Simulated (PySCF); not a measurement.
# C2H3LuO2: results and run times by method

C2H3LuO2 has 8 atoms, and is taken here with a charge of +2 and with spin multiplicity 1. A run at the PBE0 level (104 basis functions) finished in 4.5 s in PySCF, on 2 threads of an Arm Neoverse V2, building on an earlier run. Every run below took under ten seconds.

Neighbour distances include: Lu–O 2.05 Å, Lu–C 2.46 Å, C–O 1.31 Å, C–C 1.45 Å. Single points with forces, run with PySCF 2.14.0. Settings: Lu lcecp-1-SVP with ECP60, O def2-SVP, C def2-SVP, H def2-SVP (104 functions); density fitting; 14 f electrons in the core, outside the multiplicity; started from an earlier run. Each run used 2 threads of an Arm Neoverse V2.

| Method | Energy (hartree) | HOMO–LUMO gap (eV) | Wall time |
| --- | --- | --- | --- |
| revPBE | −267.65847 | 3.80 | 5.2 s |
| TPSS | −267.72507 | 4.10 | 7.7 s |
| HF | −266.05697 | 12.47 | 2.3 s |
| PBE0 | −267.42927 | 6.15 | 4.5 s |

No ratio to revPBE is drawn for TPSS or PBE0, because of a start from an earlier run.

The PBE0 run was launched with `OMP_NUM_THREADS=2 python run.py`.

Each time is the wall time of a single run on a host shared with other jobs, which makes it rough. The results hold for the settings shown, and need not be converged.
